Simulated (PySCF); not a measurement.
# What OPBE and PBE0 cost for C4H2FS2

C4H2FS2 (SMILES Fc1csc([S-])c1) has 9 atoms, and is taken here with a charge of −1 and with spin multiplicity 1. An NMR calculation at the PBE0/pcSseg-1 level (143 basis functions) finished in 12 s in PySCF, on 1 thread of an Arm Neoverse V2. Every run below took under a minute.

Neighbour distances: C–S 1.67 to 1.79 Å, C–F 1.37 Å, C–C 1.36 to 1.40 Å, C–H 1.07 Å. NMR calculations with field gradients and a triplet excitation, computed with PySCF 2.14.0 (with in-house routines). Settings: density fitting. Each run used 1 thread of an Arm Neoverse V2.

| Method | Basis | Mean C shielding (ppm) | Mean H shielding (ppm) | HOMO–LUMO gap (eV) | Wall time |
| --- | --- | --- | --- | --- | --- |
| OPBE | Sadlej pVTZ (202 functions) | 69.0 | 26.27 | 2.12 | 39 s |
| PBE0 | pcSseg-1 (143 functions) | 49.3 | 26.56 | 4.68 | 12 s |

No ratio is drawn from the two times, since the runs differ in settings.

Times are wall-clock times, each measured once on a shared host, where other jobs can slow it. Results belong to these settings; their convergence is not shown here.
